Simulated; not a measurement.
# Ir3Al at 2 levels of theory: results, times and hardware

The system is a crystal of composition Ir3Al. A run at the r²SCAN level (4 atoms, 12×12×6 k mesh) needed 18 s, on 1 thread of an Intel Xeon 6975P-C (Granite Rapids). Every run below took under a minute.

Cell: 4 atoms, space group P4/mmm, edges of 2.766, 2.766 and 7.476 Å, angles of 90°, 14.30 Å³ per atom. Single points with forces and stress, computed with an electronic-structure code. Settings: a 12×12×6 k mesh; no spin polarisation. Each run used 1 thread of an Intel Xeon 6975P-C (Granite Rapids).

| Method | Basis | Gap (eV) | Pressure (GPa) | Largest force (eV/Å) | Wall time | Notes |
| --- | --- | --- | --- | --- | --- | --- |
| PBE | PAW, 420 eV | none | 0.0 | 0.003 | 42 s | also bands on a path, DOS, Bader charges, populations and fields on a grid |
| r²SCAN | PAW, 500 eV | none | −6.1 | 0.133 | 18 s |  |

No ratio is drawn from the two times, since the runs differ in settings.

The r²SCAN run was launched with `dft run input.yaml --threads 1 --pin off --max-ram 2560MiB --backend cpu --events-out ev --progress --plain --runs-dir out`.

Each time is the wall time of a single run on a host shared with other jobs, which makes it rough. The times of the program are those of a development build of December 2026. Results belong to these settings; their convergence is not shown here.
